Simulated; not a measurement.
# Timings for Zr2F: PBE and r²SCAN

The system is a crystal of composition Zr2F. A run at the r²SCAN level (3 atoms, 12×12×12 k mesh) took 43 s, on 1 thread of an Intel Xeon at 2.5 GHz (Skylake/Cascade Lake). Every run below took under five minutes.

Cell: 3 atoms, space group R-3m, edges of 6.162 Å, angles of 30.3°, 17.61 Å³ per atom. Single points with forces and stress, computed with an electronic-structure code. Settings: a 12×12×12 k mesh; no spin polarisation. Each one ran with 1 thread of an Intel Xeon at 2.5 GHz (Skylake/Cascade Lake).
- PBE (plane waves to 420 eV with PAW; also bands on a path, DOS, Bader charges, populations and fields on a grid): 1.8 min; no gap, pressure 0.0 GPa, largest force 0.000 eV/Å
- r²SCAN (plane waves to 500 eV with PAW): 43 s; no gap, pressure −1.7 GPa, largest force 0.240 eV/Å

No cost ratio is given, since the runs differ in settings.

The r²SCAN run was launched with `dft run input.yaml --threads 1 --pin off --max-ram 2560MiB --backend cpu --events-out ev --progress --plain --runs-dir out`.

Each time is the wall time of a single run on a shared host, where other jobs can slow it. The times of the program are those of a development build of December 2026. The results hold for the settings shown, and need not be converged.
